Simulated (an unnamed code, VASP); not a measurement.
# Timings for Zn2In2S5: HSE06 and more

The system is a crystal of composition Zn2In2S5. A run at the HSE06 level (9 atoms, 3×3×3 k mesh) needed 1.7 min in the unnamed code, on 2 threads of an Arm Neoverse V1.

Starting cell: 9 atoms, space group R3m, edges of 15.583 Å, angles of 14.2°, 22.00 Å³ per atom. Relaxation of cell and atoms, run with the unnamed code. Settings: plane waves to 500 eV with PAW; a 6×6×6 k mesh; no spin polarisation. r²SCAN took 4.1 min on 2 threads of an Arm Neoverse V2. Result: relaxed volume 22.13 Å³/atom, gap 0.28 eV.

Another cell: 9 atoms, space group R3m, edges of 3.860, 3.860 and 15.624 Å, angles of 82.9°, 97.1° and 120°, 22.17 Å³ per atom. Single point with forces, stress, DOS, populations and fields on a grid, computed with the unnamed code. Settings: plane waves to 420 eV with PAW; a 3×3×3 k mesh; no spin polarisation. HSE06 took 1.7 min on 2 threads of an Arm Neoverse V1. Result: gap 0.10 eV, pressure 2.4 GPa, largest force 1.664 eV/Å.

The forces show that the atoms are well away from equilibrium.

Another cell: 9 atoms, space group R3m, edges of 3.828, 3.828 and 15.495 Å, angles of 82.9°, 97.1° and 120°, 21.63 Å³ per atom. Single point with forces and stress, computed with VASP 6.6.1. Settings: plane waves to 500 eV with PAW (In_d, S, Zn); an 8×8×8 k mesh; no spin polarisation; PBE+U (U = 3.44 eV on In). Result: no gap, pressure 4.4 GPa, largest force 1.538 eV/Å.

The forces show that the atoms are well away from equilibrium.

The HSE06 run was launched with `dft run input.yaml --threads 2 --pin off --max-ram 5120MiB --backend cpu --events-out ev --progress --plain --runs-dir out`.

Each time is the wall time of a single run on a host shared with other jobs, which makes it rough. The unnamed code was a development build of December 2026, and later builds may differ in speed. Gaps are read on the k mesh, which can miss the band edges. Results belong to these settings; their convergence is not shown here.
